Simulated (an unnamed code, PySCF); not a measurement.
# What CCSD(T) cost for C4H5F

C4H5F (SMILES CC1=C(F)C1) has 10 atoms, and is taken here as neutral and with spin multiplicity 1. A run at the CCSD(T)/def2-TZVPP level (225 basis functions) took 2.7 min in the unnamed code, on 2 threads of an Arm Neoverse V1.

Neighbour distances: C–F 1.31 Å, C–C 1.28 to 1.55 Å, C–H 1.09 Å. Single points, run with the unnamed code. Each one ran with 2 threads of an Arm Neoverse V1.

| Method | Basis | Energy (hartree) | Correlation energy (hartree) | HOMO–LUMO gap (eV) | Dipole (D) | Wall time | Notes |
| --- | --- | --- | --- | --- | --- | --- | --- |
| BLYP-D4 | def2-TZVPP (225 functions) | −255.20981 | – | 5.55 | – | 2.6 s |  |
| revPBE-D4 | def2-TZVPP (225 functions) | −255.22403 | – | 5.59 | – | 2.7 s |  |
| B97M-V | def2-TZVPP (225 functions) | −255.24636 | – | 6.19 | – | 13 s |  |
| r²SCAN-D4 | def2-TZVPP (225 functions) | −255.13983 | – | 6.02 | 1.67 | 6.5 s | also forces |
| HSE06-D4 | def2-TZVPP (225 functions) | −254.98354 | – | 7.05 | – | 3.6 s |  |
| LC-ωPBE | def2-TZVPP (225 functions) | −255.11676 | – | 12.84 | – | 3.2 s |  |
| PBE0-D4 | def2-TZVPP (225 functions) | −254.99717 | – | 7.83 | – | 3.3 s |  |
| B2PLYP | def2-TZVPP (225 functions) | −255.07769 | – | – | – | 7.0 s | 5 frozen orbitals |
| MP2 | def2-QZVPP (435 functions) | −254.78719 | −0.96298 | – | – | 28 s | 5 frozen orbitals |
| RPA@PBE | def2-TZVPP (225 functions) | −255.18826 | −1.42569 | – | – | 7.0 s | 5 frozen orbitals |
| CCSD(T) | def2-TZVPP (225 functions) | −254.77658 | −0.96350 | – | – | 2.7 min | 5 frozen orbitals |

At the same numerical settings on the same kind of machine, B2PLYP/def2-TZVPP took about 2.7 times as long as BLYP-D4/def2-TZVPP, RPA@PBE/def2-TZVPP about 2.7 times and CCSD(T)/def2-TZVPP about 61 times. No ratio to BLYP-D4/def2-TZVPP is drawn for r²SCAN-D4/def2-TZVPP or MP2/def2-QZVPP, since the runs differ in settings.

Another geometry was used too. Neighbour distances: C–F 1.31 Å, C–C 1.29 to 1.55 Å, C–H 1.10 Å. NMR calculations, run with PySCF 2.14.0 (with in-house routines). Settings: pcSseg-2 (250 functions); density fitting. Each one ran with 1 thread of an Arm Neoverse N1.

| Method | Mean C shielding (ppm) | Mean H shielding (ppm) | HOMO–LUMO gap (eV) |
| --- | --- | --- | --- |
| PBE | 112.8 | 29.24 | 5.44 |
| B3LYP | 112.4 | 29.43 | 6.85 |

The CCSD(T)/def2-TZVPP run was launched with `dft run in.yaml --threads 2 --pin off --events-out ev --progress --plain --max-ram 4352MiB`.

Times are wall-clock times, each measured once on a shared host, where other jobs can slow it. The times of the unnamed code are those of a development build of December 2026. Unless noted, its times include a search for a lower state from other starts. Results belong to these settings; their convergence is not shown here.
